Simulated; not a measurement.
# What PBE and CCSDT(Q) cost for Ga2HCl

Ga2HCl has 4 atoms, and is taken here as neutral and with spin multiplicity 1. A run at the CCSDT(Q)/cc-pVDZ level (77 basis functions) took 87 s, on 1 thread of an Intel Xeon at 2.5 GHz.

Neighbour distances: Ga–Ga 2.69 Å, Ga–Cl 2.19 Å, Ga–H 1.81 Å. Single points, run with an electronic-structure code. Hardware for each run: 1 thread of an Intel Xeon at 2.5 GHz.

| Method | Basis | Energy (hartree) | Correlation energy (hartree) | HOMO–LUMO gap (eV) | Dipole (D) | Wall time | Notes |
| --- | --- | --- | --- | --- | --- | --- | --- |
| PBE | cc-pVDZ (77 functions) | −4309.71957 | – | 2.19 | – | 4.9 s |  |
| r²SCAN | cc-pVDZ (77 functions) | −4310.42716 | – | – | 2.67 | 12 s | also forces |
| HF | cc-pVDZ (77 functions) | −4306.55498 | – | – | – | 19 s | unrestricted |
| B3LYP | cc-pVDZ (77 functions) | −4310.61015 | – | – | – | 6.5 s |  |
| PBE0 | cc-pVDZ (77 functions) | −4309.83060 | – | 3.82 | 2.87 | 10 s | also forces |
| r²SCANh | cc-pVDZ (77 functions) | −4310.40448 | – | – | – | 10 s |  |
| PBE-QIDH | cc-pVDZ (77 functions) | −4308.92042 | – | – | – | 9.5 s | 33 frozen orbitals |
| MP2 | 6-31G (73 functions) | −4306.02866 | −0.10862 | – | – | 4.4 s | 33 frozen orbitals |
| RPA@PBE | cc-pVDZ (77 functions) | −4306.94306 | −0.43575 | – | – | 8.5 s | 33 frozen orbitals |
| MRCISD+Q(8,8) | cc-pVDZ (77 functions) | −4306.83964 | – | – | – | 2.4 min | frozen core |
| CCSD(T) | cc-pVDZ (77 functions) | −4306.84113 | −0.28615 | – | – | 19 s | 33 frozen orbitals; also forces |
| BCCD(T) | cc-pVDZ (77 functions) | −4306.84119 | −0.28622 | – | – | 9.6 s | 33 frozen orbitals |
| CCSDT(Q) | cc-pVDZ (77 functions) | −4306.84302 | −0.28803 | – | – | 87 s | 33 frozen orbitals |

With matching settings and hardware, MRCISD+Q(8,8)/cc-pVDZ took about 29 times as long as PBE/cc-pVDZ, BCCD(T)/cc-pVDZ about 1.9 times and CCSDT(Q)/cc-pVDZ about 18 times. No ratio to PBE/cc-pVDZ is drawn for some of the others, since the runs differ in settings. CCSDT(Q)/cc-pVDZ lies 1.89 millihartree below CCSD(T)/cc-pVDZ.

The CCSDT(Q)/cc-pVDZ run was launched with `dft run in.yaml --threads 1 --pin off --events-out ev --progress --plain --max-ram 2393MiB`.

Each time is the wall time of a single run on a host shared with other jobs, which makes it rough. The program was a development build of December 2026, and later builds may differ in speed. Unless noted, its times include a search for a lower state from other starts. The results hold for the settings shown, and need not be converged.
